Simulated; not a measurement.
What PBE and CCSD(T) cost for BSiH4O

BSiH4O has 7 atoms, and is taken here with a charge of +1 and with spin multiplicity 1. A run at the CCSD(T)/def2-TZVPP level (160 basis functions) took 12 s, on 2 threads of an Intel Xeon Platinum 8488C (Sapphire Rapids).

Neighbour distances: Si–O 1.88 Å, B–Si 2.04 Å, O–H 0.97 Å, B–H 1.19 Å. Single points, computed with an electronic-structure code. Settings: def2-TZVPP (160 functions). Hardware for each run: 2 threads of an Intel Xeon Platinum 8488C (Sapphire Rapids).

Method     Energy (hartree)  Correlation energy (hartree)  HOMO–LUMO gap (eV)  Wall time  Notes
PBE-D4     −391.39151        –                             –                   1.0 s
r²SCAN-D4  −391.57565        –                             –                   1.6 s
B3LYP-D4   −391.70350        –                             –                   1.4 s
PBE0-D4    −391.42573        –                             4.13                1.3 s
ωB97M-V    −391.60771        –                             –                   4.0 s
CCSD(T)    −391.02251        −0.48228                      –                   12 s       7 frozen orbitals

With matching settings and hardware, r²SCAN-D4 took about 1.6 times as long as PBE-D4, ωB97M-V about 4.0 times and CCSD(T) about 12 times.

The CCSD(T) run was launched with:
    dft run in.yaml --threads 2 --pin off --events-out ev --progress --plain --max-ram 4352MiB

Times are wall-clock times, each measured once on a shared host, where other jobs can slow it. The program was a development build of December 2026, and later builds may differ in speed. Unless noted, its times include a search for a lower state from other starts. Results belong to these settings; their convergence is not shown here.
